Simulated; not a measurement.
Timings for Li32GeCl31: r²SCAN and HSE06

The system is a supercell of composition Li32GeCl31. A run at the HSE06 level (64 atoms, 1×1×1 shifted k mesh) finished in 36 s, on one NVIDIA GB300 GPU and 8 threads of an Arm Neoverse V2. Every run below took under a minute.

Cell: 64 atoms, edges of 10.133 Å, angles of 90°, 16.26 Å³ per atom. Single points with forces, populations and analysis of states, run with an electronic-structure code. Settings: a 1×1×1 shifted k mesh; spin-polarised; symmetry off. Hardware for each run: one NVIDIA GB300 GPU and 8 threads of an Arm Neoverse V2.

Method  Basis        Gap (eV)  Largest force (eV/Å)  Net moment (μB)  Wall time
r²SCAN  PAW, 500 eV  2.19      0.014                 3.00             8.1 s
HSE06   PAW, 420 eV  –         0.023                 –                36 s

No ratio is drawn from the two times, since the runs differ in settings. At one k point in this cell, the results of HSE06 may be off.

The HSE06 run was launched with:
    dft run in.yaml --threads 8 --pin off --max-ram 118750MiB --runs-dir r --events-out ev --progress --plain --backend cuda --devices 0,

Each time is the wall time of a single run on a shared host, where other jobs can slow it. Other jobs may have used the GPU too. The times of the program are those of a development build of December 2026. With spin, its times can include a search for a lower state. Gaps lie between the cell's highest filled and lowest empty level on the k mesh. The results hold for the settings shown, and need not be converged.
